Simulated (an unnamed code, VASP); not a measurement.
# Timings for CsCuF4: r²SCAN

The system is a crystal of composition CsCuF4. A relaxation of cell and atoms at the r²SCAN+rVV10 level (6 atoms, 6×6×6 k mesh) finished in 2.3 min in the unnamed code, on 2 threads of an Intel Xeon at 2.5 GHz (Skylake/Cascade Lake).

Starting cell: 6 atoms, space group F-43m, edges of 5.682 Å, angles of 60°, 21.61 Å³ per atom. Relaxation of cell and atoms, computed with the unnamed code. Further output: fields on a grid. Settings: plane waves to 500 eV with PAW; a 6×6×6 k mesh; no spin polarisation. r²SCAN+rVV10 took 2.3 min on 2 threads of an Intel Xeon at 2.5 GHz (Skylake/Cascade Lake). Result: relaxed volume 20.70 Å³/atom, no gap.

The cell is the same as at the start above. Single point with forces, stress and fields on a grid, computed with VASP 6.6.1. Settings: plane waves to 600 eV with PAW (Cs_sv, Cu, F); a 6×6×6 k mesh; no spin polarisation; PBEsol. Result: no gap, pressure 0.2 GPa, largest force 0.149 eV/Å.

The r²SCAN+rVV10 run was launched with `dft run input.yaml --threads 2 --pin off --max-ram 2211MiB --backend cpu --events-out ev --progress --plain --runs-dir out`.

Times are wall-clock times, each measured once on a host shared with other jobs, which makes it rough. The times of the unnamed code are those of a development build of December 2026. Results belong to these settings; their convergence is not shown here.
